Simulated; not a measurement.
# Timings for Mo2Cu3: PBE and r²SCAN

The system is a crystal of composition Mo2Cu3. A run at the r²SCAN level (10 atoms, 12×12×2 k mesh) took 2.8 min, on 1 thread of an Intel Xeon Platinum 8259CL (Cascade Lake).

Cell: 10 atoms, space group Cmme, edges of 2.636, 2.636 and 20.549 Å, angles of 90°, 90° and 105.5°, 13.76 Å³ per atom. Single points with forces and stress, run with an electronic-structure code. Settings: no spin polarisation. Each one ran with 1 thread of an Intel Xeon Platinum 8259CL (Cascade Lake).
- PBE (plane waves to 420 eV with PAW; 8×8×1 mesh): 18 s; no gap, pressure 0.3 GPa, largest force 0.043 eV/Å
- r²SCAN (plane waves to 500 eV with PAW; 12×12×2 mesh): 2.8 min; no gap, pressure −4.5 GPa, largest force 0.073 eV/Å

No ratio is drawn from the two times, since the runs differ in settings.

The r²SCAN run was launched with `dft run input.yaml --threads 1 --pin off --max-ram 2560MiB --backend cpu --events-out ev --progress --plain --runs-dir out`.

Each time is the wall time of a single run on a shared host, where other jobs can slow it. The times of the program are those of a development build of December 2026. The results hold for the settings shown, and need not be converged.
